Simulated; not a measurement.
# The cost of calculations on C5H8BrCl

C5H8BrCl (SMILES ClC1CCCC1Br) has 15 atoms, and is taken here as neutral and with spin multiplicity 1. A run at the CCSD(T)/def2-SVP level (160 basis functions) took 1.9 min, on 2 threads of an Arm Neoverse V2. Every run below took under five minutes.

Neighbour distances: C–Br 1.95 Å, C–Cl 1.82 Å, C–C 1.53 to 1.56 Å, C–H 1.11 Å. Single points, run with an electronic-structure code. Each run used 2 threads of an Arm Neoverse V2.

| Method | Basis | Energy (hartree) | Correlation energy (hartree) | Wall time | Notes |
| --- | --- | --- | --- | --- | --- |
| MP2 | def2-TZVPP (357 functions) | −3227.31589 | −1.32119 | 25 s | 19 frozen orbitals |
| CCSD(T) | def2-SVP (160 functions) | −3226.47716 | −1.16613 | 1.9 min | 19 frozen orbitals |

No cost ratio is given, since the runs differ in settings.

Another geometry was used too. Neighbour distances: C–Br 1.96 Å, C–Cl 1.80 Å, C–C 1.52 to 1.54 Å, C–H 1.09 Å. Single point, run with an electronic-structure code. Settings: def2-SVP (160 functions); no search from other starts. r²SCAN-D4 took 4.5 s on 2 threads of an Arm Neoverse V2. Result: energy −3228.96300 hartree, HOMO–LUMO gap 5.89 eV.

The CCSD(T)/def2-SVP run was launched with `dft run input.yaml --threads 2 --pin off --max-ram 5220MiB --events-out events.jsonl --progress --plain --runs-dir runs`.

Each time is the wall time of a single run on a host shared with other jobs, which makes it rough. The program was a development build of December 2026, and later builds may differ in speed. Unless noted, its times include a search for a lower state from other starts. The results hold for the settings shown, and need not be converged.
